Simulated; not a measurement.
# C5H7FN2 at 3 levels of theory: results, times and hardware

C5H7FN2 (SMILES C=C1NC=C(CF)N1) has 15 atoms, and is taken here as neutral and with spin multiplicity 1. A run at the CCSD(T)/def2-SVP level (147 basis functions) finished in 49 s, on 2 threads of an Intel Xeon Platinum 8375C (Ice Lake). Every run below took under a minute.

Neighbour distances include: C–F 1.38 Å, C–N 1.38 to 1.40 Å, C–C 1.35 to 1.47 Å, N–H 1.01 Å. Single points, run with an electronic-structure code. Each one ran with 2 threads of an Intel Xeon Platinum 8375C (Ice Lake).
- MP2 (def2-TZVPP, 346 functions; 8 frozen orbitals): 14 s; energy −403.31913 hartree, correlation energy −1.45702 hartree
- CCSD(T) (def2-SVP, 147 functions; 8 frozen orbitals): 49 s; energy −402.66175 hartree, correlation energy −1.26265 hartree

No ratio is drawn from the two times, since the runs differ in settings.

Another geometry was used too. Neighbour distances include: C–F 1.39 Å, C–N 1.38 to 1.40 Å, C–C 1.34 to 1.48 Å, N–H 1.00 Å. Single point, run with an electronic-structure code. Settings: def2-SVP (147 functions); no search from other starts. r²SCAN-D4 took 2.7 s on 2 threads of an Intel Xeon Platinum 8375C (Ice Lake). Result: energy −403.53276 hartree, HOMO–LUMO gap 3.52 eV.

The CCSD(T)/def2-SVP run was launched with `dft run input.yaml --threads 2 --pin off --max-ram 5220MiB --events-out events.jsonl --progress --plain --runs-dir runs`.

Times are wall-clock times, each measured once on a shared host, where other jobs can slow it. The program was a development build of December 2026, and later builds may differ in speed. Unless noted, its times include a search for a lower state from other starts. Results belong to these settings; their convergence is not shown here.
